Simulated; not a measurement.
# How long does CCSD(T) take for GaSnH5?

GaSnH5 (SMILES [GaH2][SnH3]) has 7 atoms, and is taken here as neutral and with spin multiplicity 1. A run at the CCSD(T)/def2-TZVPP level (168 basis functions) finished in 48 s, on 2 threads of an Arm Neoverse V2. Every run below took under a minute.

Neighbour distances: Ga–Sn 2.62 Å, Sn–H 1.71 Å, Ga–H 1.57 Å. Single points, run with an electronic-structure code. Settings: core potential. Hardware for each run: 2 threads of an Arm Neoverse V2.

| Method | Basis | Energy (hartree) | Correlation energy (hartree) | HOMO–LUMO gap (eV) | Dipole (D) | Wall time | Notes |
| --- | --- | --- | --- | --- | --- | --- | --- |
| LDA | def2-TZVPP (168 functions) | −2138.70295 | – | 3.26 | – | 0.95 s |  |
| BLYP-D4 | def2-TZVPP (168 functions) | −2142.13601 | – | 3.30 | – | 1.8 s |  |
| B97M-V | def2-TZVPP (168 functions) | −2141.76436 | – | 3.69 | – | 7.0 s |  |
| r²SCAN-D4 | def2-TZVPP (168 functions) | −2142.19164 | – | 3.85 | 0.54 | 4.0 s | also forces |
| HSE06-D4 | def2-TZVPP (168 functions) | −2141.87180 | – | 4.40 | – | 2.7 s |  |
| PBE0-D4 | def2-TZVPP (168 functions) | −2141.87527 | – | 5.16 | – | 2.3 s |  |
| ωB97X-V | def2-TZVPP (168 functions) | −2141.93028 | – | 9.22 | – | 7.5 s |  |
| PBE-QIDH | def2-TZVPP (168 functions) | −2141.33767 | – | – | – | 4.4 s | 13 frozen orbitals |
| MP2 | def2-QZVPP (321 functions) | −2140.55527 | −1.03323 | – | – | 13 s | 13 frozen orbitals |
| RPA@PBE | def2-TZVPP (168 functions) | −2140.33348 | −0.90605 | – | – | 3.9 s | 13 frozen orbitals |
| CCSD(T) | def2-TZVPP (168 functions) | −2140.08936 | −0.60972 | – | – | 48 s | 13 frozen orbitals |

With matching settings and hardware, PBE-QIDH/def2-TZVPP took about 2.5 times as long as BLYP-D4/def2-TZVPP, RPA@PBE/def2-TZVPP about 2.2 times and CCSD(T)/def2-TZVPP about 27 times. No ratio to BLYP-D4/def2-TZVPP is drawn for r²SCAN-D4/def2-TZVPP or MP2/def2-QZVPP, since the runs differ in settings.

The CCSD(T)/def2-TZVPP run was launched with `dft run in.yaml --threads 2 --pin off --events-out ev --progress --plain --max-ram 4352MiB`.

Each time is the wall time of a single run on a shared host, where other jobs can slow it. The times of the program are those of a development build of December 2026. Unless noted, its times include a search for a lower state from other starts. Results belong to these settings; their convergence is not shown here.
